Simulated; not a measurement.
# C2H8FInO at 2 levels of theory: results, times and hardware

C2H8FInO has 13 atoms, and is taken here as neutral and with spin multiplicity 1. A run at the r²SCAN-D4/def2-SVP level (122 basis functions) took 2.7 s, on 2 threads of an Arm Neoverse V1. Every run below took under ten seconds.

Neighbour distances include: In–F 1.99 Å, In–O 2.57 Å, In–C 2.24 Å, C–O 1.43 Å. No bond of normal length joins C2H6FInO, H and H, which come within 0.80 Å. Single points, computed with an electronic-structure code. Each one ran with 2 threads of an Arm Neoverse V1.

| Method | Basis | Energy (hartree) | HOMO–LUMO gap (eV) | Wall time | Notes |
| --- | --- | --- | --- | --- | --- |
| r²SCAN-D4 | def2-SVP (122 functions) | −445.93843 | 5.32 | 2.7 s | no search from other starts; core potential |
| HF | STO-3G (55 functions) | −5934.17118 | – | 0.56 s |  |

No cost ratio is given, since the runs differ in settings.

The r²SCAN-D4/def2-SVP run was launched with `dft run input.yaml --threads 2 --pin off --max-ram 5220MiB --events-out events.jsonl --progress --plain --runs-dir runs`.

Times are wall-clock times, each measured once on a shared host, where other jobs can slow it. The program was a development build of December 2026, and later builds may differ in speed. Unless noted, its times include a search for a lower state from other starts. Results belong to these settings; their convergence is not shown here.
